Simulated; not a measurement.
# What PBE0 and CCSD(T) cost for C4H8Au

C4H8Au has 13 atoms, and is taken here with a charge of +1 and with spin multiplicity 1. A run at the CCSD(T)/def2-SVP level (128 basis functions) finished in 69 s, on 2 threads of an Intel Xeon at 2.5 GHz (Skylake/Cascade Lake).

Neighbour distances: Au–C 2.23 Å, C–C 1.44 to 1.50 Å, C–H 1.11 to 1.12 Å. Single points, run with an electronic-structure code. Settings: core potential. Each run used 2 threads of an Intel Xeon at 2.5 GHz (Skylake/Cascade Lake).
- PBE0 (def2-SVPD, 179 functions; also forces): 12 s; energy −292.39375 hartree, HOMO–LUMO gap 5.01 eV
- MP2 (def2-TZVPP, 292 functions; 4 frozen orbitals): 23 s; energy −292.01867 hartree, correlation energy −1.28503 hartree
- CCSD(T) (def2-SVP, 128 functions; 4 frozen orbitals): 69 s; energy −291.51487 hartree, correlation energy −0.95966 hartree

No ratio to PBE0/def2-SVPD is drawn for MP2/def2-TZVPP or CCSD(T)/def2-SVP, since the runs differ in settings.

The CCSD(T)/def2-SVP run was launched with `dft run input.yaml --threads 2 --pin off --max-ram 4350MiB --events-out events.jsonl --progress --plain --runs-dir runs`.

Times are wall-clock times, each measured once on a shared host, where other jobs can slow it. The times of the program are those of a development build of December 2026. Unless noted, its times include a search for a lower state from other starts. Results belong to these settings; their convergence is not shown here.
